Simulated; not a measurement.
# How long does CCSD(T) take for C5H8ClFS?

C5H8ClFS (SMILES CC(=S)C(CF)CCl) has 16 atoms, and is taken here as neutral and with spin multiplicity 1. A run at the CCSD(T)/def2-SVP level (160 basis functions) took 63 s, on 4 threads of an Arm Neoverse V1.

Neighbour distances include: C–Cl 1.81 Å, C–S 1.65 Å, C–F 1.39 Å, C–C 1.50 to 1.54 Å. Single points, computed with an electronic-structure code. Hardware for each run: 4 threads of an Arm Neoverse V1.
- PBE0 (def2-SVPD, 241 functions; also forces): 9.9 s; energy −1152.48817 hartree, HOMO–LUMO gap 4.30 eV, dipole 1.12 D
- MP2 (def2-TZVPP, 382 functions; 16 frozen orbitals): 18 s; energy −1152.03524 hartree, correlation energy −1.45692 hartree
- CCSD(T) (def2-SVP, 160 functions; 16 frozen orbitals): 63 s; energy −1151.20604 hartree, correlation energy −1.26005 hartree

No ratio to PBE0/def2-SVPD is drawn for MP2/def2-TZVPP or CCSD(T)/def2-SVP, since the runs differ in settings.

Another geometry was used too. Neighbour distances include: C–Cl 1.78 Å, C–S 1.62 Å, C–F 1.37 Å, C–C 1.48 to 1.54 Å. Single point, run with an electronic-structure code. Settings: def2-SVP (160 functions); no search from other starts. r²SCAN-D4 took 2.8 s on 4 threads of an Arm Neoverse V1. Result: energy −1152.86020 hartree.

The CCSD(T)/def2-SVP run was launched with `dft run input.yaml --threads 4 --pin off --max-ram 7830MiB --events-out events.jsonl --progress --plain --runs-dir runs`.

Each time is the wall time of a single run on a shared host, where other jobs can slow it. The times of the program are those of a development build of December 2026. Unless noted, its times include a search for a lower state from other starts. The results hold for the settings shown, and need not be converged.
